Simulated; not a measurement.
# What PBE and PBE0 cost for TaSb2

The system is a crystal of composition TaSb2. A run at the PBE0 level (6 atoms, 4×4×2 k mesh) took 4.6 min, on 8 threads of an AMD EPYC (Zen 3). Every run below took under five minutes.

Cell: 6 atoms, space group C2/m, edges of 5.458, 5.458 and 8.357 Å, angles of 118.6°, 118.6° and 39.5°, 22.75 Å³ per atom. Single points with forces and stress, computed with an electronic-structure code. Settings: no spin polarisation. Each one ran with 8 threads of an AMD EPYC (Zen 3).
- PBE (plane waves to 420 eV with PAW; 8×8×4 mesh; also bands on a path): 27 s; no gap, pressure 1.6 GPa, largest force 0.221 eV/Å
- r²SCAN (plane waves to 500 eV with PAW; 8×8×4 mesh; also bands on a path): 42 s; no gap, pressure 0.0 GPa, largest force 0.030 eV/Å
- PBE0 (plane waves to 420 eV with PAW; 4×4×2 mesh): 4.6 min; gap 0.53 eV, pressure −1.9 GPa, largest force 0.196 eV/Å

No ratio to PBE is drawn for r²SCAN or PBE0, since the runs differ in settings.

Starting cell: 6 atoms, space group C2/m, edges of 5.460, 5.460 and 8.358 Å, angles of 118.6°, 118.6° and 39.6°, 22.80 Å³ per atom. Relaxations of cell and atoms, run with an electronic-structure code. Settings: an 8×8×4 k mesh; no spin polarisation.
- PBE (plane waves to 420 eV with PAW): 2.5 min on 1 thread of an Intel Xeon at 2.3 GHz; relaxed volume 23.01 Å³/atom, no gap
- r²SCAN (plane waves to 500 eV with PAW): 3.2 min on 2 threads of an AMD EPYC 7R43 (Zen 3); relaxed volume 22.74 Å³/atom, no gap

No cost ratio is given, since the runs differ in hardware and settings.

The PBE0 run was launched with `dft run input.yaml --threads 8 --pin off --max-ram 20275MiB --backend cpu --events-out ev --progress --plain --runs-dir out`.

Times are wall-clock times, each measured once on a shared host, where other jobs can slow it. The program was a development build of December 2026, and later builds may differ in speed. Gaps are read on the k mesh, which can miss the band edges. Results belong to these settings; their convergence is not shown here.
